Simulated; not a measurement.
# What HF and r²SCAN cost for BNO2

BNO2 (SMILES O1B2ON12) has 4 atoms, and is taken here as neutral and with spin multiplicity 1. A run at the r²SCAN-D4/def2-SVP level (56 basis functions) needed 1.3 s, on 1 thread of an Arm Neoverse V1. Every run below took under ten seconds.

Neighbour distances: N–O 1.38 Å, B–O 1.35 Å, B–N 1.71 Å. Single points, run with an electronic-structure code. Each run used 1 thread of an Arm Neoverse V1.
- r²SCAN-D4 (def2-SVP, 56 functions; no search from other starts): 1.3 s; energy −229.56062 hartree, HOMO–LUMO gap 1.11 eV
- HF (STO-3G, 20 functions): 0.10 s; energy −225.60739 hartree

No ratio is drawn from the two times, since the runs differ in settings.

The r²SCAN-D4/def2-SVP run was launched with `dft run input.yaml --threads 1 --pin off --max-ram 2610MiB --events-out events.jsonl --progress --plain --runs-dir runs`.

Each time is the wall time of a single run on a host shared with other jobs, which makes it rough. The times of the program are those of a development build of December 2026. Unless noted, its times include a search for a lower state from other starts. The results hold for the settings shown, and need not be converged.
